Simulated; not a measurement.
# How long does CCSDT(Q) take for BGeSi?

BGeSi has 3 atoms, and is taken here as neutral and with spin multiplicity 4, which need not be its ground state. A run at the CCSDT(Q)/cc-pVDZ level (59 basis functions) took 2.1 min, on 1 thread of an Arm Neoverse V1. Every run below took under five minutes.

Neighbour distances: Ge–Si 2.50 Å, B–Ge 1.93 Å, B–Si 1.84 Å. Single points, computed with an electronic-structure code. Hardware for each run: 1 thread of an Arm Neoverse V1.

| Method | Basis | Energy (hartree) | Correlation energy (hartree) | Dipole (D) | Wall time | Notes |
| --- | --- | --- | --- | --- | --- | --- |
| LDA | cc-pVDZ (59 functions) | −2386.54071 | – | – | 7.5 s | unrestricted |
| PBE | cc-pVDZ (59 functions) | −2390.63794 | – | – | 15 s | unrestricted |
| r²SCAN | cc-pVDZ (59 functions) | −2391.08168 | – | 0.72 | 33 s | unrestricted; also forces |
| HF | cc-pVDZ (59 functions) | −2388.77917 | – | – | 6.0 s | unrestricted |
| B3LYP | cc-pVDZ (59 functions) | −2391.19217 | – | – | 8.5 s | unrestricted |
| PBE0 | cc-pVDZ (59 functions) | −2390.71496 | – | 0.86 | 6.0 s | unrestricted; also forces |
| ωB97M-V | cc-pVDZ (59 functions) | −2390.98199 | – | 0.89 | 26 s | unrestricted; also forces |
| B2PLYP | cc-pVDZ (59 functions) | −2390.55841 | – | – | 8.5 s | 20 frozen orbitals; unrestricted |
| MP2 | cc-pVDZ (59 functions) | −2388.99023 | −0.21883 | – | 19 s | 20 frozen orbitals; restricted open-shell |
| RPA@PBE | cc-pVDZ (59 functions) | −2389.13358 | −0.38454 | – | 22 s | 20 frozen orbitals; unrestricted |
| SC-NEVPT2(5,5) | STO-3G (32 functions) | −2361.56073 | – | – | 1.2 s | frozen core; restricted open-shell; no search from other starts; also forces |
| CCSD(T) | cc-pVDZ (59 functions) | −2389.05240 | −0.27332 | – | 77 s | 15 frozen orbitals; unrestricted; no search from other starts; density fitting; also forces |
| CCSDT(Q) | cc-pVDZ (59 functions) | −2389.03725 | −0.25807 | – | 2.1 min | 20 frozen orbitals; unrestricted |

No ratio to PBE/cc-pVDZ is drawn for the higher levels, because of different settings or searches for a lower state.

The CCSDT(Q)/cc-pVDZ run was launched with `dft run in.yaml --threads 1 --pin off --events-out ev --progress --plain --max-ram 2393MiB`.

Times are wall-clock times, each measured once on a shared host, where other jobs can slow it. The program was a development build of December 2026, and later builds may differ in speed. Unless noted, its times include a search for a lower state from other starts. Results belong to these settings; their convergence is not shown here.
